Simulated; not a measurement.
# GaSiH5SO at 2 levels of theory: results, times and hardware

GaSiH5SO has 9 atoms, and is taken here with a charge of +1 and with spin multiplicity 2. A run at the PBE-QIDH/aug-cc-pVDZ level (158 basis functions) needed 29 s, on 4 threads of an Arm Neoverse V1.

Neighbour distances include: Ga–S 2.19 Å, Ga–O 1.79 Å, Si–S 2.15 Å, Ga–H 1.55 Å. Single points, run with an electronic-structure code. Settings: unrestricted. Each one ran with 4 threads of an Arm Neoverse V1.

| Method | Basis | Energy (hartree) | Wall time | Notes |
| --- | --- | --- | --- | --- |
| BHLYP-D3(BJ) | def2-TZVPP (233 functions) | −2690.50863 | 8.5 s | density fitting |
| PBE-QIDH | aug-cc-pVDZ (158 functions) | −2689.28488 | 29 s | 20 frozen orbitals; also forces |

No cost ratio is given, since the runs differ in settings.

The PBE-QIDH/aug-cc-pVDZ run was launched with `dft run in.yaml --threads 4 --pin off --events-out ev --progress --plain --max-ram 10444MiB`.

Times are wall-clock times, each measured once on a shared host, where other jobs can slow it. The times of the program are those of a development build of December 2026. Unless noted, its times include a search for a lower state from other starts. The results hold for the settings shown, and need not be converged.
